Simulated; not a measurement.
How long does CCSD(T) take for BSnNH5?

BSnNH5 has 8 atoms, and is taken here with a charge of +1 and with spin multiplicity 1. A run at the CCSD(T)/def2-TZVPP level (182 basis functions) took 56 s, on 2 threads of an Arm Neoverse V2. Every run below took under a minute.

Neighbour distances: B–Sn 2.29 Å, B–N 1.33 Å, Sn–H 1.69 Å, N–H 1.02 Å. Single points, run with an electronic-structure code. Settings: def2-TZVPP (182 functions); core potential. Hardware for each run: 2 threads of an Arm Neoverse V2.

Method     Energy (hartree)  Correlation energy (hartree)  HOMO–LUMO gap (eV)  Wall time  Notes
PBE-D4     −296.53151        –                             –                   1.6 s
r²SCAN-D4  −296.67861        –                             –                   3.0 s
B3LYP-D4   −296.73992        –                             –                   2.2 s
PBE0-D4    −296.55400        –                             6.24                2.0 s
ωB97M-V    −296.55874        –                             –                   7.5 s
CCSD(T)    −295.83136        −0.65815                      –                   56 s       6 frozen orbitals

With matching settings and hardware, r²SCAN-D4 took about 1.9 times as long as PBE-D4, ωB97M-V about 4.8 times and CCSD(T) about 36 times.

The CCSD(T) run was launched with:
    dft run in.yaml --threads 2 --pin off --events-out ev --progress --plain --max-ram 4352MiB

Times are wall-clock times, each measured once on a shared host, where other jobs can slow it. The times of the program are those of a development build of December 2026. Unless noted, its times include a search for a lower state from other starts. Results belong to these settings; their convergence is not shown here.
